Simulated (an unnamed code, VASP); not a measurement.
# Cd8In8Sb8Te8: results and run times by method

The system is an interface cell of composition Cd8In8Sb8Te8. A run at the HSE06 level (32 atoms, 4×3×1 k mesh) took 63 s in the unnamed code, on one NVIDIA GB300 GPU and 32 threads of an Arm Neoverse V2.

Cell: 32 atoms, edges of 4.610, 6.520 and 36.755 Å, angles of 90°. Single points with forces, populations and analysis of states, computed with the unnamed code. Settings: a 4×3×1 k mesh; no spin polarisation. Hardware for each run: one NVIDIA GB300 GPU and 32 threads of an Arm Neoverse V2.

| Method | Basis | Gap (eV) | Largest force (eV/Å) | Wall time |
| --- | --- | --- | --- | --- |
| r²SCAN | PAW, 500 eV | 0.34 | 0.056 | 6.7 s |
| HSE06 | PAW, 420 eV | 0.60 | 0.101 | 63 s |

No ratio is drawn from the two times, since the runs differ in settings.

Another structure of this composition: 32 atoms, edges of 4.692, 6.636 and 37.446 Å, angles of 90°. Single point with forces, stress and fields on a grid, run with VASP 6.6.1. Settings: plane waves to 400 eV with PAW (Cd, In_d, Sb, Te); a 6×4×1 k mesh; no spin polarisation. PBE result: gap 0.10 eV, largest force 0.014 eV/Å.

The HSE06 run was launched with `dft run in.yaml --threads 32 --pin off --max-ram 171000MiB --runs-dir r --events-out ev --progress --plain --backend cuda --devices 0,`.

Each time is the wall time of a single run on a host shared with other jobs, which makes it rough. Other jobs may have used the GPU too. The unnamed code was a development build of December 2026, and later builds may differ in speed. Gaps lie between the cell's highest filled and lowest empty level on the k mesh. Results belong to these settings; their convergence is not shown here.
